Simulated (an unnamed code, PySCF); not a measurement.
# C2H5Cl: results and run times by method

C2H5Cl has 8 atoms, and is taken here with a charge of −1 and with spin multiplicity 2.

Neighbour distances: C–Cl 1.80 Å, C–C 1.51 Å, C–H 1.10 Å. Single points, computed with PySCF 2.14.0 (with in-house routines). Settings: ma-def2-TZVP (141 functions); unrestricted; density fitting. Each run used 1 thread of an Arm Neoverse N1.

| Method | Energy (hartree) | Wall time |
| --- | --- | --- |
| OPBE | −539.38761 | 14 s |
| PBE-D3(BJ) | −539.14212 | 14 s |
| M06-L | −539.40107 | 48 s |
| LC-ωPBE | −539.25841 | 21 s |
| PBE0-D3(BJ) | −539.19030 | 9.9 s |

With matching settings and hardware, PBE0-D3(BJ) took about 0.73 times as long as PBE-D3(BJ). A ratio under one can come from fewer iterations or a quieter host. No ratio to PBE-D3(BJ) is drawn for M06-L, since the runs differ in settings. The highest filled level lies above zero in at least one run, where the extra charge is then held only by the finite basis.

Another geometry was used too. Neighbour distances: C–Cl 1.79 Å, C–C 1.51 Å, C–H 1.09 Å. Single point, computed with the unnamed code. Settings: def2-TZVPPD (210 functions); unrestricted; MP2 (7 frozen orbitals). Result: energy −538.68944 hartree, correlation energy −0.56407 hartree.

The MP2/def2-TZVPPD run was launched with `dft run molecule.yaml --threads 1 --pin off --max-ram 3480MiB --events-out events.jsonl --progress --plain --runs-dir runs`.

Each time is the wall time of a single run on a shared host, where other jobs can slow it. The unnamed code was a development build of December 2026. The results hold for the settings shown, and need not be converged.
